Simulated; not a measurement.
# How long does r²SCAN take for InBiSe2?

The system is a crystal of composition InBiSe2. A run at the r²SCAN level (4 atoms, 12×12×12 k mesh) needed 1.7 min, on 1 thread of an Arm Neoverse V2. Every run below took under five minutes.

Cell: 4 atoms, space group R-3m, edges of 7.732 Å, angles of 32.4°, 29.45 Å³ per atom. Single points with forces and stress, run with an electronic-structure code. Settings: a 12×12×12 k mesh; no spin polarisation. Each run used 1 thread of an Arm Neoverse V2.

| Method | Basis | Gap (eV) | Pressure (GPa) | Largest force (eV/Å) | Wall time | Notes |
| --- | --- | --- | --- | --- | --- | --- |
| PBE | PAW, 420 eV | none | 0.0 | 0.002 | 2.3 min | also bands on a path, DOS, Bader charges and populations |
| r²SCAN | PAW, 500 eV | 0.04 | −1.0 | 0.061 | 1.7 min |  |

No ratio is drawn from the two times, since the runs differ in settings.

The r²SCAN run was launched with `dft run input.yaml --threads 1 --pin off --max-ram 2560MiB --backend cpu --events-out ev --progress --plain --runs-dir out`.

Each time is the wall time of a single run on a host shared with other jobs, which makes it rough. The program was a development build of December 2026, and later builds may differ in speed. Gaps are read on the k mesh, which can miss the band edges. The results hold for the settings shown, and need not be converged.
